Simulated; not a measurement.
# Timings for LiSrF3: PBEsol and r²SCAN

The system is a crystal of composition LiSrF3. A relaxation of cell and atoms at the r²SCAN+rVV10 level (10 atoms, 6×6×6 k mesh) took 1.8 min, on 4 threads of an Intel Xeon at 2.5 GHz (Skylake/Cascade Lake). Every run below took under five minutes.

Starting cell: 10 atoms, space group Pm-3m, edges of 5.383 Å, angles of 60°, 11.03 Å³ per atom. Relaxation of cell and atoms, computed with an electronic-structure code. Further output: fields on a grid. Settings: plane waves to 500 eV with PAW; a 6×6×6 k mesh; no spin polarisation. r²SCAN+rVV10 took 1.8 min on 4 threads of an Intel Xeon at 2.5 GHz (Skylake/Cascade Lake). Result: relaxed volume 10.93 Å³/atom, gap 8.07 eV.

Starting cell: 10 atoms, space group Fm-3m, edges of 6.176 Å, angles of 60°, 16.66 Å³ per atom. Relaxation of cell and atoms, computed with an electronic-structure code. Further output: fields on a grid. Settings: plane waves to 420 eV with PAW; a 4×4×4 k mesh; no spin polarisation. PBEsol took 72 s on 4 threads of an Intel Xeon at 2.5 GHz (Skylake/Cascade Lake). Result: relaxed volume 11.03 Å³/atom, gap 7.24 eV.

The r²SCAN+rVV10 run was launched with `dft run input.yaml --threads 4 --pin off --max-ram 4608MiB --backend cpu --events-out ev --progress --plain --runs-dir out`.

Times are wall-clock times, each measured once on a shared host, where other jobs can slow it. The program was a development build of December 2026, and later builds may differ in speed. Gaps are read on the k mesh, which can miss the band edges. Results belong to these settings; their convergence is not shown here.
